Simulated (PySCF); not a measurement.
What B97-D and X3LYP cost for C9H11Cl

C9H11Cl (SMILES C=CC1CC2C=C(Cl)C1C2) has 21 atoms, and is taken here as neutral and with spin multiplicity 1. An NMR calculation at the X3LYP/cc-pVDZ level (199 basis functions) took 46 s in PySCF, on 1 thread of an Arm Neoverse V2. Every run below took under a minute.

Neighbour distances: C–Cl 1.71 Å, C–C 1.32 to 1.56 Å, C–H 1.08 to 1.10 Å. NMR calculation, run with PySCF 2.14.0 (with in-house routines). Settings: cc-pVDZ (199 functions); density fitting. X3LYP took 46 s on 1 thread of an Arm Neoverse V2. Result: mean C shielding 107.3 ppm, mean H shielding 28.32 ppm, HOMO–LUMO gap 6.67 eV.

The geometry is the same as above. Single point, computed with PySCF 2.14.0 (with in-house routines). Settings: cc-pVDZ (199 functions); density fitting. B97-D took 39 s on 1 thread of an Arm Neoverse V2. Result: energy −809.47453 hartree, HOMO–LUMO gap 4.86 eV, dipole 1.48 D.

Times are wall-clock times, each measured once on a host shared with other jobs, which makes it rough. Results belong to these settings; their convergence is not shown here.
